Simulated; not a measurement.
# Timings for CH7BGeO: BLYP, CCSD(T) and more

CH7BGeO (SMILES B[CH2][GeH2][OH]) has 11 atoms, and is taken here as neutral and with spin multiplicity 1. A run at the CCSD(T)/def2-TZVPP level (239 basis functions) finished in 3.0 min, on 4 threads of an Arm Neoverse V1. Every run below took under five minutes.

Neighbour distances include: Ge–O 1.78 Å, Ge–C 1.99 Å, B–C 1.52 Å, Ge–H 1.53 to 1.54 Å. Single points, computed with an electronic-structure code. Each one ran with 4 threads of an Arm Neoverse V1.

| Method | Basis | Energy (hartree) | Correlation energy (hartree) | HOMO–LUMO gap (eV) | Dipole (D) | Wall time | Notes |
| --- | --- | --- | --- | --- | --- | --- | --- |
| BLYP-D4 | def2-TZVPP (239 functions) | −2219.46640 | – | 4.57 | – | 2.3 s |  |
| revPBE-D4 | def2-TZVPP (239 functions) | −2219.26795 | – | 4.60 | – | 2.1 s |  |
| B97M-V | def2-TZVPP (239 functions) | −2219.05900 | – | 5.23 | – | 9.5 s |  |
| r²SCAN-D4 | def2-TZVPP (239 functions) | −2219.36646 | – | 5.21 | 0.80 | 4.9 s | also forces |
| BHLYP-D4 | def2-TZVPP (239 functions) | −2219.36928 | – | 9.16 | – | 3.3 s |  |
| HSE06-D4 | def2-TZVPP (239 functions) | −2219.01999 | – | 6.15 | – | 3.4 s |  |
| PBE0-D4 | def2-TZVPP (239 functions) | −2219.02820 | – | 6.92 | – | 3.0 s |  |
| B2PLYP | def2-TZVPP (239 functions) | −2218.97076 | – | – | – | 6.0 s | 12 frozen orbitals |
| MP2 | def2-QZVPP (470 functions) | −2218.05990 | −1.08530 | – | – | 30 s | 12 frozen orbitals |
| RPA@PBE | def2-TZVPP (239 functions) | −2218.15497 | −1.28979 | – | – | 5.5 s | 12 frozen orbitals |
| CCSD(T) | def2-TZVPP (239 functions) | −2217.77372 | −0.84820 | – | – | 3.0 min | 12 frozen orbitals |

On like hardware and at like settings, B2PLYP/def2-TZVPP took about 2.7 times as long as BLYP-D4/def2-TZVPP, RPA@PBE/def2-TZVPP about 2.4 times and CCSD(T)/def2-TZVPP about 79 times. No ratio to BLYP-D4/def2-TZVPP is drawn for r²SCAN-D4/def2-TZVPP or MP2/def2-QZVPP, since the runs differ in settings.

The CCSD(T)/def2-TZVPP run was launched with `dft run in.yaml --threads 4 --pin off --events-out ev --progress --plain --max-ram 10444MiB`.

Times are wall-clock times, each measured once on a shared host, where other jobs can slow it. The times of the program are those of a development build of December 2026. Unless noted, its times include a search for a lower state from other starts. Results belong to these settings; their convergence is not shown here.
